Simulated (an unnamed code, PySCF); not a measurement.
# The cost of calculations on C3H11BNP

C3H11BNP (SMILES CB(P)N(C)C) has 17 atoms, and is taken here as neutral and with spin multiplicity 1. A run at the CCSD(T)/def2-SVP level (143 basis functions) needed 24 s in the unnamed code, on 4 threads of an Arm Neoverse V1.

Neighbour distances include: B–P 1.96 Å, C–N 1.45 to 1.46 Å, B–N 1.42 Å, B–C 1.59 Å. Single points, computed with the unnamed code. Each run used 4 threads of an Arm Neoverse V1.
- MP2 (def2-TZVPP, 351 functions; 10 frozen orbitals): 8.7 s; energy −541.00232 hartree, correlation energy −1.00612 hartree
- CCSD(T) (def2-SVP, 143 functions; 10 frozen orbitals): 24 s; energy −540.59003 hartree, correlation energy −0.92565 hartree

No ratio is drawn from the two times, since the runs differ in settings.

Another geometry was used too. Neighbour distances include: B–P 1.94 Å, C–N 1.45 Å, B–N 1.39 Å, B–C 1.59 Å. NMR calculation with field gradients and fields on a grid, computed with PySCF 2.14.0 (with in-house routines). Settings: pcSseg-1 (164 functions); density fitting; PBE0. Result: mean C shielding 155.1 ppm, mean H shielding 29.70 ppm, HOMO–LUMO gap 7.02 eV.

Another geometry was used too. Neighbour distances include: B–P 1.93 Å, C–N 1.45 Å, B–N 1.39 Å, B–C 1.59 Å. Single point, computed with the unnamed code. Settings: def2-SVP (143 functions); no search from other starts. r²SCAN-D4 took 1.9 s on 4 threads of an Arm Neoverse V1. Result: energy −541.52771 hartree.

The CCSD(T)/def2-SVP run was launched with `dft run input.yaml --threads 4 --pin off --max-ram 7830MiB --events-out events.jsonl --progress --plain --runs-dir runs`.

Each time is the wall time of a single run on a shared host, where other jobs can slow it. The unnamed code was a development build of December 2026, and later builds may differ in speed. Unless noted, its times include a search for a lower state from other starts. Results belong to these settings; their convergence is not shown here.
